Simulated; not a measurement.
# C8H15BF4N2 at 5 levels of theory: results, times and hardware

C8H15BF4N2 (SMILES CCCCn1cc[n+](C)c1.F[B-](F)(F)F) has 30 atoms, and is taken here as neutral and with spin multiplicity 1. A run at the MP2/def2-SVP level (285 basis functions) needed 17 s, on 4 threads of an Arm Neoverse V1, building on an earlier run.

Neighbour distances: B–F 1.37 to 1.45 Å, C–N 1.34 to 1.47 Å, C–C 1.38 to 1.53 Å, C–H 1.09 to 1.11 Å. No bond of normal length joins C8H15N2 and BF4, which come within 1.93 Å. Single points, computed with an electronic-structure code. Settings: no search from other starts. Each run used 4 threads of an Arm Neoverse V1.
- PBE-D4 (def2-SVP, 285 functions; started from an earlier run): 7.5 s; energy −846.26943 hartree, HOMO–LUMO gap 4.55 eV
- r²SCAN-D4 (def2-TZVP, 555 functions; started from an earlier run; also forces): 38 s; energy −847.76448 hartree, HOMO–LUMO gap 5.41 eV, dipole 11.91 D
- HF (STO-3G, 90 functions): 1.3 s; energy −832.11482 hartree, HOMO–LUMO gap 12.57 eV
- PBE0-D4 (def2-SVP, 285 functions; started from an earlier run): 15 s; energy −846.32854 hartree, HOMO–LUMO gap 7.30 eV
- MP2 (def2-SVP, 285 functions; 15 frozen orbitals; started from an earlier run): 17 s; energy −844.87864 hartree, correlation energy −2.27679 hartree

No ratio to PBE-D4/def2-SVP is drawn for r²SCAN-D4/def2-TZVP, PBE0-D4/def2-SVP or MP2/def2-SVP, because of different settings or a start from an earlier run.

The MP2/def2-SVP run was launched with `dft run in.yaml --threads 4 --pin off --events-out ev --progress --plain --max-ram 6963MiB`.

Times are wall-clock times, each measured once on a shared host, where other jobs can slow it. The times of the program are those of a development build of December 2026. Results belong to these settings; their convergence is not shown here.
